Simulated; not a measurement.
# How long does r²SCAN take for C5H5ClS?

C5H5ClS (SMILES S=C1C=CCC1Cl) has 12 atoms, and is taken here as neutral and with spin multiplicity 1. A run at the r²SCAN-D4/def2-SVP level (131 basis functions) finished in 1.4 s, on 4 threads of an Arm Neoverse V2. Every run below took under ten seconds.

Neighbour distances: C–Cl 1.80 Å, C–S 1.63 Å, C–C 1.34 to 1.53 Å, C–H 1.07 to 1.09 Å. Single points, run with an electronic-structure code. Each run used 4 threads of an Arm Neoverse V2.
- r²SCAN-D4 (def2-SVP, 131 functions; no search from other starts): 1.4 s; energy −1051.32288 hartree
- HF (STO-3G, 48 functions): 0.16 s; energy −1037.63885 hartree

No ratio is drawn from the two times, since the runs differ in settings.

The r²SCAN-D4/def2-SVP run was launched with `dft run input.yaml --threads 4 --pin off --max-ram 7830MiB --events-out events.jsonl --progress --plain --runs-dir runs`.

Times are wall-clock times, each measured once on a host shared with other jobs, which makes it rough. The times of the program are those of a development build of December 2026. Unless noted, its times include a search for a lower state from other starts. Results belong to these settings; their convergence is not shown here.
